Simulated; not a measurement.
# The cost of calculations on Nb2O5

Nb2O5 has 7 atoms, and is taken here with a charge of −1 and with spin multiplicity 2. A run at the PBE0-D4/def2-TZVPD level (280 basis functions) needed 31 s, on 4 threads of an Arm Neoverse V2. Every run below took under a minute.

Neighbour distances: Nb–Nb 2.58 Å, Nb–O 1.70 to 1.97 Å, O–O 1.44 Å. Single points, computed with an electronic-structure code. Settings: def2-TZVPD (280 functions); unrestricted; no search from other starts; core potential. Each one ran with 4 threads of an Arm Neoverse V2.
- PBE-D4 (started from an earlier run): 8.5 s; energy −490.19143 hartree
- r²SCAN-D4 (started from an earlier run): 18 s; energy −490.38336 hartree
- PBE0-D4: 31 s; energy −490.05562 hartree

No ratio to PBE-D4 is drawn for r²SCAN-D4 or PBE0-D4, because of different settings or a start from an earlier run. The highest filled level lies above zero in at least one run, where the extra charge is then held only by the finite basis. ⟨S²⟩ of the unrestricted determinant reaches 0.97, against 0.75 for a pure spin state.

The PBE0-D4 run was launched with `dft run in.yaml --threads 4 --pin off --events-out ev --progress --plain --max-ram 4787MiB`.

Each time is the wall time of a single run on a shared host, where other jobs can slow it. The program was a development build of December 2026, and later builds may differ in speed. The results hold for the settings shown, and need not be converged.
